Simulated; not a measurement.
# Cd16BTe15 at 4 levels of theory: results, times and hardware

The system is a supercell of composition Cd16BTe15. A run at the HSE06 level (32 atoms, 1×1×1 shifted k mesh) needed 77 s, on one NVIDIA H100 GPU and 2 threads of an AMD EPYC 7R13 (Zen 3), building on an earlier run. Every run below took under five minutes.

Cell: 32 atoms, edges of 11.356 Å, angles of 109.5°, 35.23 Å³ per atom. Single points with forces, computed with an electronic-structure code. Settings: a 1×1×1 shifted k mesh; spin-polarised; total moment held. Each run used one NVIDIA H100 GPU and 2 threads of an AMD EPYC 7R13 (Zen 3).

| Method | Basis | Gap (eV) | Largest force (eV/Å) | Net moment (μB) | Wall time | Notes |
| --- | --- | --- | --- | --- | --- | --- |
| LDA | PAW (an earlier set), 420 eV | 0.43 | 0.079 | 3.00 | 11 s |  |
| PBE | PAW (an earlier set), 550 eV | 0.52 | 0.005 | 3.00 | 6.9 s |  |
| r²SCAN | PAW (an earlier set), 500 eV | 0.82 | 0.180 | 3.00 | 7.8 s |  |
| HSE06 | PAW (an earlier set), 420 eV | – | 0.375 | – | 77 s | started from an earlier run; also populations, field gradients and analysis of states |

No ratio to PBE is drawn for r²SCAN or HSE06, since the runs differ in settings. At one k point in this cell, the results of HSE06 may be off.

Times are wall-clock times, each measured once on a host shared with other jobs, which makes it rough. Other jobs may have used the GPU too. The program was a development build of December 2026, and later builds may differ in speed. With spin, its times can include a search for a lower state. Gaps lie between the cell's highest filled and lowest empty level on the k mesh. Results belong to these settings; their convergence is not shown here.
